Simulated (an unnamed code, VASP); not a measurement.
# The cost of calculations on Cu4Zn4Se4I4

The system is an interface cell of composition Cu4Zn4Se4I4. A run at the HSE06 level (16 atoms, 6×4×1 k mesh) took 40 s in the unnamed code, on one NVIDIA H100 GPU and 2 threads of an AMD EPYC 7R13 (Zen 3).

Cell: 16 atoms, edges of 4.054, 5.733 and 16.999 Å, angles of 90°. Single points, computed with the unnamed code. Settings: no spin polarisation. Each run used one NVIDIA H100 GPU and 2 threads of an AMD EPYC 7R13 (Zen 3).
- r²SCAN (plane waves to 500 eV with PAW (an earlier set); 6×6×2 mesh; also forces): 13 s; gap 1.06 eV, largest force 0.066 eV/Å
- HSE06 (plane waves to 420 eV with PAW (an earlier set); 6×4×1 mesh): 40 s; gap 1.94 eV

No ratio is drawn from the two times, since the runs differ in settings.

The cell is the same as above. Single point with forces and stress, computed with VASP 6.6.1. Settings: plane waves to 520 eV with PAW (Cu, I, Se, Zn); a 6×6×2 k mesh; no spin polarisation; PBE. Result: gap 0.64 eV, largest force 0.015 eV/Å.

Times are wall-clock times, each measured once on a host shared with other jobs, which makes it rough. Other jobs may have used the GPU too. The unnamed code was a development build of December 2026, and later builds may differ in speed. Gaps lie between the cell's highest filled and lowest empty level on the k mesh. Results belong to these settings; their convergence is not shown here.
